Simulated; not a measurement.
# C6H10Cl at 2 levels of theory: results, times and hardware

C6H10Cl (SMILES ClC[C+]1CCCC1) has 17 atoms, and is taken here with a charge of +1 and with spin multiplicity 1. A run at the CCSD(T)/def2-SVP level (152 basis functions) took 39 s, on 4 threads of an Arm Neoverse V2.

Neighbour distances: C–Cl 1.82 Å, C–C 1.46 to 1.54 Å, C–H 1.10 to 1.12 Å. Single points, computed with an electronic-structure code. Hardware for each run: 4 threads of an Arm Neoverse V2.

| Method | Basis | Energy (hartree) | Correlation energy (hartree) | Wall time | Notes |
| --- | --- | --- | --- | --- | --- |
| MP2 | def2-TZVPP (368 functions) | −693.51719 | −1.16825 | 11 s | 11 frozen orbitals |
| CCSD(T) | def2-SVP (152 functions) | −692.99011 | −1.05592 | 39 s | 11 frozen orbitals |

No ratio is drawn from the two times, since the runs differ in settings.

The CCSD(T)/def2-SVP run was launched with `dft run input.yaml --threads 4 --pin off --max-ram 7830MiB --events-out events.jsonl --progress --plain --runs-dir runs`.

Each time is the wall time of a single run on a shared host, where other jobs can slow it. The program was a development build of December 2026, and later builds may differ in speed. Unless noted, its times include a search for a lower state from other starts. The results hold for the settings shown, and need not be converged.
